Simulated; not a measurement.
# CHCl2Si at 2 levels of theory: results, times and hardware

CHCl2Si (SMILES [CH+]=[Si](Cl)Cl) has 5 atoms, and is taken here with a charge of +1 and with spin multiplicity 1. A run at the CCSD(T)/def2-TZVP level (148 basis functions) took 33 s, on 1 thread of an Intel Xeon Platinum 8259CL (Cascade Lake).

Neighbour distances: Si–Cl 2.00 Å, Si–C 1.77 Å, C–H 1.11 Å. Single point, run with an electronic-structure code. Settings: def2-TZVP (148 functions). CCSD(T) (16 frozen orbitals) took 33 s on 1 thread of an Intel Xeon Platinum 8259CL (Cascade Lake). Result: energy −1246.76162 hartree, correlation energy −0.66335 hartree.

Another geometry was used too. Neighbour distances: Si–Cl 1.99 Å, Si–C 1.77 Å, C–H 1.10 Å. Single point, run with an electronic-structure code. Settings: def2-TZVPD (181 functions). PBE0 took 15 s on 1 thread of an Intel Xeon Platinum 8259CL (Cascade Lake). Result: energy −1247.79435 hartree.

The CCSD(T)/def2-TZVP run was launched with `dft run input.yaml --threads 1 --pin off --max-ram 2610MiB --events-out events.jsonl --progress --plain --runs-dir runs`.

Times are wall-clock times, each measured once on a host shared with other jobs, which makes it rough. The program was a development build of December 2026, and later builds may differ in speed. Unless noted, its times include a search for a lower state from other starts. The results hold for the settings shown, and need not be converged.
